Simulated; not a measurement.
# Si32H: results and run times by method

The system is a supercell of composition Si32H with a charge of −1 per cell. A run at the HSE06 level (33 atoms, 1×1×1 shifted k mesh) finished in 30 s, on one NVIDIA H100 GPU and 2 threads of an AMD EPYC 7R13 (Zen 3), building on an earlier run. Every run below took under a minute.

Cell: 33 atoms, edges of 9.474 Å, angles of 109.5°, 19.84 Å³ per atom. Single points with forces, computed with an electronic-structure code. Settings: a 1×1×1 shifted k mesh; no spin polarisation. Each one ran with one NVIDIA H100 GPU and 2 threads of an AMD EPYC 7R13 (Zen 3).

| Method | Basis | Gap (eV) | Largest force (eV/Å) | Wall time | Notes |
| --- | --- | --- | --- | --- | --- |
| LDA | PAW, 420 eV | 1.12 | 0.234 | 16 s |  |
| PBE | PAW, 550 eV | 1.16 | 0.035 | 9.6 s |  |
| r²SCAN | PAW, 500 eV | 1.28 | 0.210 | 16 s |  |
| HSE06 | PAW, 420 eV | – | 0.167 | 30 s | started from an earlier run; also populations and analysis of states |

No ratio to PBE is drawn for r²SCAN or HSE06, since the runs differ in settings. At one k point in this cell, the results of HSE06 may be off.

Each time is the wall time of a single run on a shared host, where other jobs can slow it. Other jobs may have used the GPU too. The program was a development build of December 2026, and later builds may differ in speed. Gaps lie between the cell's highest filled and lowest empty level on the k mesh. The 1×1×1 mesh is coarse, and a denser one would cost more. Results belong to these settings; their convergence is not shown here.
